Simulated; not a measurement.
# How long does HSE06 take for Hg7CdTe8?

The system is a periodic cell of composition Hg7CdTe8. A run at the HSE06 level (64 atoms, 1×1×1 shifted k mesh) needed 2.3 min, on one NVIDIA H100 GPU and 4 threads of an AMD EPYC 7R13 (Zen 3). Every run below took under five minutes.

Cell: 64 atoms, edges of 13.015 Å, angles of 90°, 34.44 Å³ per atom. Single point with forces, populations and analysis of states, computed with an electronic-structure code. Settings: plane waves to 420 eV with PAW; a 1×1×1 shifted k mesh; no spin polarisation; symmetry off. HSE06 took 2.3 min on one NVIDIA H100 GPU and 4 threads of an AMD EPYC 7R13 (Zen 3). Result: largest force 0.052 eV/Å.

At one k point in this cell, the results of HSE06 may be off.

Starting cell: 64 atoms, space group P1, edges of 13.015 Å, angles of 90°, 34.45 Å³ per atom. Relaxation of the atoms and part of the cell, computed with an electronic-structure code. Further output: populations. Settings: plane waves to 420 eV with PAW; a 1×1×1 shifted k mesh; no spin polarisation; symmetry off. PBEsol took 20 s on one NVIDIA H100 GPU and 4 threads of an AMD EPYC 7R13 (Zen 3). Result: relaxed volume 34.44 Å³/atom, gap 0.85 eV.

The HSE06 run was launched with `dft run in.yaml --threads 4 --pin off --max-ram 38950MiB --runs-dir r --events-out ev --progress --plain --backend cuda --devices 0, --max-vram 37GiB`.

Times are wall-clock times, each measured once on a shared host, where other jobs can slow it. Other jobs may have used the GPU too. The times of the program are those of a development build of December 2026. Gaps are read on the k mesh, which can miss the band edges. The results hold for the settings shown, and need not be converged.
